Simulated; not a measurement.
# What PBE and r²SCAN cost for FeCoSn4

The system is a crystal of composition FeCoSn4. A run at the r²SCAN level (6 atoms, 8×8×8 k mesh) finished in 6.1 min, on 2 threads of an Intel Xeon at 2.5 GHz (Skylake/Cascade Lake). Every run below took under ten minutes.

Cell: 6 atoms, space group I422, edges of 5.271 Å, angles of 105.6°, 105.6° and 117.5°, 18.51 Å³ per atom. Single points with forces and stress, computed with an electronic-structure code. Settings: an 8×8×8 k mesh.

| Method | Basis | Gap (eV) | Pressure (GPa) | Largest force (eV/Å) | Net moment (μB) | Wall time | Hardware | Notes |
| --- | --- | --- | --- | --- | --- | --- | --- | --- |
| PBE | PAW, 420 eV | none | 0.4 | 0.032 | – | 26 s | 1 thread, AMD EPYC 7B13 (Zen 3) | no spin polarisation |
| r²SCAN | PAW, 500 eV | none | 1.8 | 0.004 | 0.94 | 6.1 min | 2 threads, Intel Xeon at 2.5 GHz (Skylake/Cascade Lake) | spin-polarised; also Bader charges, populations and fields on a grid |

No ratio is drawn from the two times, since the runs differ in hardware and settings.

The r²SCAN run was launched with `dft run input.yaml --threads 2 --pin off --max-ram 4096MiB --backend cpu --events-out ev --progress --plain --runs-dir out`.

Times are wall-clock times, each measured once on a host shared with other jobs, which makes it rough. The times of the program are those of a development build of December 2026. With spin, its times can include a search for a lower state. The results hold for the settings shown, and need not be converged.
